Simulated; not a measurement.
# The cost of calculations on GeSe2

GeSe2 has 3 atoms, and is taken here as neutral and with spin multiplicity 5, which need not be its ground state. A run at the RPA@PBE/def2-TZVP level (144 basis functions) needed 2.7 s, on 4 threads of an Arm Neoverse V2, building on an earlier run.

Neighbour distances: Ge–Se 2.36 Å. Single points, computed with an electronic-structure code. Settings: unrestricted; no search from other starts. Hardware for each run: 4 threads of an Arm Neoverse V2.

| Method | Basis | Energy (hartree) | Correlation energy (hartree) | Wall time | Notes |
| --- | --- | --- | --- | --- | --- |
| PBE-D4 | def2-TZVP (144 functions) | −6879.03121 | – | 1.9 s | started from an earlier run |
| r²SCAN-D4 | def2-TZVP (144 functions) | −6880.02213 | – | 5.5 s | started from an earlier run |
| HF | 6-31G (81 functions) | −6873.95047 | – | 1.8 s |  |
| PBE0-D4 | def2-TZVP (144 functions) | −6879.22269 | – | 4.1 s | started from an earlier run |
| r²SCAN0-D4 | def2-TZVP (144 functions) | −6879.98175 | – | 11 s | started from an earlier run |
| ωB97X-V | def2-TZVP (144 functions) | −6879.38416 | – | 50 s | started from an earlier run |
| PBE-QIDH | def2-TZVP (144 functions) | −6878.23652 | – | 13 s | 27 frozen orbitals; started from an earlier run |
| MP2 | def2-TZVP (144 functions) | −6875.71259 | −0.69207 | 5.0 s | 27 frozen orbitals; started from an earlier run |
| RPA@PBE | def2-TZVP (144 functions) | −6876.04199 | −1.10285 | 2.7 s | 27 frozen orbitals; started from an earlier run |

No ratio to PBE-D4/def2-TZVP is drawn for the higher levels, because of a start from an earlier run.

The RPA@PBE/def2-TZVP run was launched with `dft run in.yaml --threads 4 --pin off --events-out ev --progress --plain --max-ram 3916MiB`.

Times are wall-clock times, each measured once on a shared host, where other jobs can slow it. The program was a development build of December 2026, and later builds may differ in speed. The results hold for the settings shown, and need not be converged.
